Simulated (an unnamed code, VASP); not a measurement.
# The cost of calculations on CaI2

The system is a crystal of composition CaI2. A relaxation of cell and atoms at the r²SCAN+rVV10 level (3 atoms, 6×6×4 k mesh) took 72 min in VASP, with 1 MPI rank on an Intel Xeon.

Starting cell: 3 atoms, space group P-6m2, edges of 4.278, 4.278 and 8.621 Å, angles of 90°, 90° and 120°, 45.55 Å³ per atom. Relaxation of cell and atoms, computed with VASP 6.6.1. Settings: plane waves to 550 eV with PAW (Ca_sv, I); a 6×6×4 k mesh; no spin polarisation. r²SCAN+rVV10 took 72 min with 1 MPI rank on an Intel Xeon. Result: relaxed volume 43.91 Å³/atom, gap 3.43 eV.

The time of r²SCAN+rVV10 includes a first relaxation with PBE, which took 13 min.

Starting cell: 6 atoms, space group P-6m2, edges of 3.966, 3.966 and 17.884 Å, angles of 90°, 90° and 120°, 40.60 Å³ per atom. Relaxation of cell and atoms, run with the unnamed code. Settings: plane waves to 420 eV with PAW; a 4×4×1 k mesh; no spin polarisation; PBE. Result: relaxed volume 47.21 Å³/atom, gap 2.12 eV.

Each step of the r²SCAN+rVV10 run was launched with `mpirun -np 1 vasp_std > vasp.out`.

Times are wall-clock times, each measured once on a host shared with other jobs, which makes it rough. Gaps are read on the k mesh, which can miss the band edges. The results hold for the settings shown, and need not be converged.
